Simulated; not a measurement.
# C3H4BeO at 2 levels of theory: results, times and hardware

C3H4BeO has 9 atoms, and is taken here as neutral and with spin multiplicity 1. A run at the r²SCAN-D4/def2-SVP level (85 basis functions) took 2.5 s, on 1 thread of an Arm Neoverse V1. Every run below took under ten seconds.

Neighbour distances include: C–O 1.26 Å, C–C 1.33 to 1.46 Å, Be–O 1.64 Å, Be–C 1.65 Å. Single points, computed with an electronic-structure code. Hardware for each run: 1 thread of an Arm Neoverse V1.
- r²SCAN-D4 (def2-SVP, 85 functions; no search from other starts): 2.5 s; energy −206.36416 hartree
- HF (STO-3G, 29 functions): 0.16 s; energy −202.77885 hartree

No cost ratio is given, since the runs differ in settings.

The r²SCAN-D4/def2-SVP run was launched with `dft run input.yaml --threads 1 --pin off --max-ram 2610MiB --events-out events.jsonl --progress --plain --runs-dir runs`.

Times are wall-clock times, each measured once on a host shared with other jobs, which makes it rough. The times of the program are those of a development build of December 2026. Unless noted, its times include a search for a lower state from other starts. The results hold for the settings shown, and need not be converged.
